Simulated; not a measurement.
# How long does r²SCAN take for MnB2?

The system is a crystal of composition MnB2. A relaxation of cell and atoms at the r²SCAN level (6 atoms, 12×12×4 k mesh) took 3.2 min, on 1 thread of an Arm Neoverse V1.

Starting cell: 6 atoms, space group P6_3/mmc, edges of 2.831, 2.831 and 7.282 Å, angles of 90°, 90° and 120°, 8.42 Å³ per atom. Relaxation of cell and atoms, run with an electronic-structure code. Further output: populations. Settings: plane waves to 500 eV with PAW; a 12×12×4 k mesh; spin-polarised. r²SCAN took 3.2 min on 1 thread of an Arm Neoverse V1. Result: relaxed volume 7.62 Å³/atom, no gap, net moment 0.32 μB.

Starting cell: 6 atoms, space group P6_3/mmc, edges of 2.819, 2.819 and 7.275 Å, angles of 90°, 90° and 120°, 8.34 Å³ per atom. Relaxation of cell and atoms, run with an electronic-structure code. Further output: populations. Settings: plane waves to 420 eV with PAW; a 12×12×4 k mesh; spin-polarised. PBEsol took 81 s on 1 thread of an Arm Neoverse V1. Result: relaxed volume 7.55 Å³/atom, no gap.

The r²SCAN run was launched with `dft run input.yaml --threads 1 --pin off --max-ram 2560MiB --backend cpu --events-out ev --progress --plain --runs-dir out`.

Each time is the wall time of a single run on a shared host, where other jobs can slow it. The program was a development build of December 2026, and later builds may differ in speed. With spin, its times can include a search for a lower state. Some runs may not have reached the lowest state. The results hold for the settings shown, and need not be converged.
